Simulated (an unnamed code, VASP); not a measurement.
# The cost of calculations on Nb2GeSb4

The system is a crystal of composition Nb2GeSb4. A relaxation of cell and atoms at the r²SCAN+rVV10 level (7 atoms, 6×6×6 k mesh) took 3.3 min in the unnamed code, on 4 threads of an Arm Neoverse V1.

Starting cell: 7 atoms, space group I-4, edges of 5.982 Å, angles of 103.8°, 103.8° and 121.5°, 22.75 Å³ per atom. Relaxation of cell and atoms, run with the unnamed code. Settings: plane waves to 500 eV with PAW; a 6×6×6 k mesh; no spin polarisation. r²SCAN+rVV10 took 3.3 min on 4 threads of an Arm Neoverse V1. Result: relaxed volume 23.80 Å³/atom, no gap.

The cell is the same as at the start above. Single point with forces and stress, computed with VASP 6.6.1. Settings: plane waves to 520 eV with PAW (Ge_d, Nb_sv, Sb); a 6×6×6 k mesh; no spin polarisation; PBEsol. Result: no gap, pressure 0.1 GPa, largest force 0.013 eV/Å.

The r²SCAN+rVV10 run was launched with `dft run input.yaml --threads 4 --pin off --max-ram 4608MiB --backend cpu --events-out ev --progress --plain --runs-dir out`.

Times are wall-clock times, each measured once on a shared host, where other jobs can slow it. The times of the unnamed code are those of a development build of December 2026. Results belong to these settings; their convergence is not shown here.
